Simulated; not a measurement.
CH2AlBrTe at 4 levels of theory: results, times and hardware

CH2AlBrTe (SMILES [Br][Al]1[CH2][Te]1) has 6 atoms, and is taken here as neutral and with spin multiplicity 1. A run at the CCSD(T)/def2-SVP level (100 basis functions) finished in 24 s, on 1 thread of an Arm Neoverse V1. Every run below took under a minute.

Neighbour distances include: Al–Te 2.47 Å, C–Te 2.41 Å, Al–Br 2.26 Å, Al–C 1.93 Å. Single points, computed with an electronic-structure code. Settings: core potential. Each run used 1 thread of an Arm Neoverse V1.

Method   Basis                       Energy (hartree)  Correlation energy (hartree)  HOMO–LUMO gap (eV)  Dipole (D)  Wall time  Notes
PBE0     def2-TZVPD (214 functions)  −3123.56493       –                             4.31                1.09        24 s       also forces
MP2      def2-TZVPP (199 functions)  −3121.43420       −0.97407                      –                   –           16 s       19 frozen orbitals
CCSD(T)  def2-SVP (100 functions)    −3120.58951       −0.58405                      –                   –           24 s       19 frozen orbitals

No ratio to PBE0/def2-TZVPD is drawn for MP2/def2-TZVPP or CCSD(T)/def2-SVP, since the runs differ in settings.

Another geometry was used too. Neighbour distances include: Al–Te 2.48 Å, C–Te 2.37 Å, Al–Br 2.25 Å, Al–C 1.94 Å. Single point, computed with an electronic-structure code. Settings: def2-SVP (100 functions); no search from other starts; core potential. r²SCAN-D4 took 4.8 s on 1 thread of an Arm Neoverse V1. Result: energy −3123.61218 hartree.

The CCSD(T)/def2-SVP run was launched with:
    dft run input.yaml --threads 1 --pin off --max-ram 2610MiB --events-out events.jsonl --progress --plain --runs-dir runs

Times are wall-clock times, each measured once on a host shared with other jobs, which makes it rough. The program was a development build of December 2026, and later builds may differ in speed. Unless noted, its times include a search for a lower state from other starts. The results hold for the settings shown, and need not be converged.
